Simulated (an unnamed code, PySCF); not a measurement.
C5H3ClO2: results and run times by method

C5H3ClO2 (SMILES O=C(Cl)c1ccco1) has 11 atoms, and is taken here as neutral and with spin multiplicity 1.

Neighbour distances: C–Cl 1.78 Å, C–O 1.19 to 1.35 Å, C–C 1.37 to 1.46 Å, C–H 1.09 Å. NMR calculations, computed with PySCF 2.14.0 (with in-house routines). Settings: pcSseg-1 (158 functions); density fitting. Each run used 1 thread of an Intel Xeon Platinum 8488C (Sapphire Rapids).

Method   Mean C shielding (ppm)  Mean H shielding (ppm)  HOMO–LUMO gap (eV)  Wall time
KT3      51.9                    24.25                   3.70                27 s
PBE      40.4                    24.06                   3.69                28 s
B3LYP    36.0                    24.19                   5.14                19 s
B97-2    44.3                    24.13                   5.25                19 s
LC-ωPBE  41.6                    23.96                   10.20               33 s

With matching settings and hardware, B3LYP took about 0.68 times as long as PBE. A ratio under one can come from fewer iterations or a quieter host.

Another geometry was used too. Neighbour distances: C–Cl 1.81 Å, C–O 1.19 to 1.37 Å, C–C 1.37 to 1.46 Å, C–H 1.09 Å. Single points, run with the unnamed code. Each run used 4 threads of an Arm Neoverse V1.

Method   Basis                       Energy (hartree)  Correlation energy (hartree)  Notes
MP2      def2-TZVPP (301 functions)  −801.85390        −1.42896                      12 frozen orbitals
CCSD(T)  def2-SVP (131 functions)    −801.09231        −1.22062                      12 frozen orbitals

Another geometry was used too. Neighbour distances: C–Cl 1.78 Å, C–O 1.19 to 1.35 Å, C–C 1.37 to 1.44 Å, C–H 1.07 Å. Single point, run with the unnamed code. Settings: def2-SVP (131 functions); no search from other starts; r²SCAN-D4 on 4 threads of an Arm Neoverse V1. Result: energy −802.36197 hartree.

The CCSD(T)/def2-SVP run was launched with:
    dft run input.yaml --threads 4 --pin off --max-ram 7830MiB --events-out events.jsonl --progress --plain --runs-dir runs

Times are wall-clock times, each measured once on a host shared with other jobs, which makes it rough. The unnamed code was a development build of December 2026. The results hold for the settings shown, and need not be converged.
